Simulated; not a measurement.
# Al3H3Br6 at 3 levels of theory: results, times and hardware

Al3H3Br6 has 12 atoms, and is taken here with a charge of +1 and with spin multiplicity 2. A run at the PBE0-D4/def2-SVP level (261 basis functions) took 91 s, on 4 threads of an Arm Neoverse V2.

Neighbour distances: Al–Br 2.25 Å, Al–H 1.70 to 1.71 Å. Single points, run with an electronic-structure code. Settings: def2-SVP (261 functions); unrestricted; no search from other starts. Each run used 4 threads of an Arm Neoverse V2.
- PBE-D4 (started from an earlier run): 42 s; energy −16169.30837 hartree
- HF (started from an earlier run): 50 s; energy −16159.96535 hartree
- PBE0-D4: 91 s; energy −16169.89901 hartree

No ratio to PBE-D4 is drawn for PBE0-D4, since the runs differ in settings.

The PBE0-D4 run was launched with `dft run in.yaml --threads 4 --pin off --events-out ev --progress --plain --max-ram 6963MiB`.

Each time is the wall time of a single run on a host shared with other jobs, which makes it rough. The program was a development build of December 2026, and later builds may differ in speed. The results hold for the settings shown, and need not be converged.
